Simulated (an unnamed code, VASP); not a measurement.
# What revPBE and r²SCAN cost for Be2Cr

The system is a crystal of composition Be2Cr. A run at the r²SCAN level (3 atoms, 14×14×14 k mesh) took 5.9 min in VASP, with 1 MPI rank on an Intel Xeon.

Cell: 3 atoms, space group Fm-3m, edges of 3.815 Å, angles of 60°, 13.09 Å³ per atom. Single points with populations, computed with VASP 6.6.1. Settings: a 14×14×14 k mesh; spin-polarised. Each one ran with 1 MPI rank on an Intel Xeon.
- revPBE (plane waves to 600 eV with PAW (Be, Cr_pv); also fields on a grid): 2.1 min; no gap, pressure −2.7 GPa, net moment 2.42 μB
- r²SCAN (plane waves to 660 eV with PAW (Be, Cr_pv)): 5.9 min; no gap, pressure 0.1 GPa, net moment 3.10 μB

No cost ratio is given, since the runs differ in settings. The time of r²SCAN includes a first step with PBE, which took 91 s.

Starting cell: 3 atoms, space group Fm-3m, edges of 3.814 Å, angles of 60°, 13.08 Å³ per atom. Relaxation of cell and atoms, run with the unnamed code. Further output: populations. Settings: plane waves to 500 eV with PAW; a 14×14×14 k mesh; spin-polarised; r²SCAN. Result: relaxed volume 13.09 Å³/atom, no gap, net moment 3.09 μB.

Each step of the r²SCAN (VASP) run was launched with `mpirun -np 1 vasp_std > vasp.out`.

Each time is the wall time of a single run on a shared host, where other jobs can slow it. Some runs may not have reached the lowest state. Results belong to these settings; their convergence is not shown here.
